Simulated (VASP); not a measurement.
# Sr2Mg at 2 levels of theory: results, times and hardware

The system is a crystal of composition Sr2Mg. A run at the r²SCAN level (6 atoms, 6×6×2 k mesh) took 12 min in VASP, with 1 MPI rank on a virtual AMD Turin.

Cell: 6 atoms, space group P6_3/mmc, edges of 4.227, 4.227 and 17.276 Å, angles of 90°, 90° and 120°, 44.54 Å³ per atom. Single points with forces and stress, computed with VASP 6.6.1. Settings: a 6×6×2 k mesh; no spin polarisation.

| Method | Basis | Gap (eV) | Pressure (GPa) | Largest force (eV/Å) | Wall time | Hardware | Notes |
| --- | --- | --- | --- | --- | --- | --- | --- |
| LDA | PAW (Mg, Sr_sv), 600 eV | none | −1.3 | 0.054 | 3.2 min | 1 MPI rank, AMD EPYC (Zen 3) | also fields on a grid |
| r²SCAN | PAW (Mg, Sr_sv), 520 eV | none | 0.7 | 0.006 | 12 min | 1 MPI rank, virtual AMD Turin |  |

No cost ratio is given, since the runs differ in hardware and settings. The time of r²SCAN includes a first step with PBE, which took 71 s. A busy host probably lengthened the run of r²SCAN.

Each step of the r²SCAN run was launched with `mpirun -np 1 vasp_std > vasp.out`.

Times are wall-clock times, each measured once on a shared host, where other jobs can slow it. Results belong to these settings; their convergence is not shown here.
